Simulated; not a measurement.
# The cost of calculations on C3H12OSi2

C3H12OSi2 (SMILES CC([SiH3])[SiH](C)O) has 18 atoms, and is taken here as neutral and with spin multiplicity 1. A geometry optimisation at the B3LYP/STO-3G level (50 basis functions) took 68 s, on 1 thread of an Arm Neoverse V1. Every run below took under five minutes.

Neighbour distances at the start include: Si–O 1.74 Å, Si–C 1.82 to 1.87 Å, C–C 1.54 Å, Si–H 1.49 to 1.51 Å. Geometry optimisations, computed with an electronic-structure code. Settings: STO-3G (50 functions). Each one ran with 1 thread of an Arm Neoverse V1.

| Method | Energy (hartree) | Dipole (D) | Wall time |
| --- | --- | --- | --- |
| PBE-D4 | −766.05079 | 0.89 | 70 s |
| B3LYP | −766.63287 | 0.97 | 68 s |

No ratio is drawn from the two times, because of possibly different numbers of steps.

The B3LYP run was launched with `dft run input.yaml --threads 1 --pin off --max-ram 2048MiB --backend cpu --events-out ev --progress --plain --runs-dir out`.

Each time is the wall time of a single run on a shared host, where other jobs can slow it. The times of the program are those of a development build of December 2026. Unless noted, its times include a search for a lower state from other starts. Results belong to these settings; their convergence is not shown here.
